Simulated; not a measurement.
# Timings for Si5H2: PBE, CCSD(T) and more

Si5H2 has 7 atoms, and is taken here as neutral and with spin multiplicity 1. A run at the CCSD(T)/def2-TZVPP level (238 basis functions) needed 48 s, on 4 threads of an Arm Neoverse V2, building on an earlier run.

Neighbour distances: Si–Si 2.29 to 2.59 Å, Si–H 1.50 to 1.53 Å. Single points, run with an electronic-structure code. Settings: no search from other starts; started from an earlier run. Hardware for each run: 4 threads of an Arm Neoverse V2.
- PBE-D4 (def2-TZVP, 197 functions; also forces): 2.3 s; energy −1447.90878 hartree, HOMO–LUMO gap 1.47 eV, dipole 0.75 D
- r²SCAN-D4 (def2-TZVP, 197 functions): 4.5 s; energy −1448.48430 hartree, HOMO–LUMO gap 1.63 eV
- B3LYP-D4 (def2-TZVP, 197 functions): 3.0 s; energy −1448.71270 hartree, HOMO–LUMO gap 2.58 eV
- PBE0-D4 (def2-TZVP, 197 functions): 2.8 s; energy −1448.02010 hartree, HOMO–LUMO gap 2.84 eV
- r²SCAN0-D4 (def2-TZVP, 197 functions): 5.5 s; energy −1448.45339 hartree, HOMO–LUMO gap 2.93 eV
- CCSD(T) (def2-TZVPP, 238 functions; 25 frozen orbitals): 48 s; energy −1446.36747 hartree, correlation energy −0.65718 hartree

No ratio to PBE-D4/def2-TZVP is drawn for the higher levels, since the runs differ in settings.

The CCSD(T)/def2-TZVPP run was launched with `dft run in.yaml --threads 4 --pin off --events-out ev --progress --plain --max-ram 3916MiB`.

Times are wall-clock times, each measured once on a host shared with other jobs, which makes it rough. The program was a development build of December 2026, and later builds may differ in speed. The results hold for the settings shown, and need not be converged.
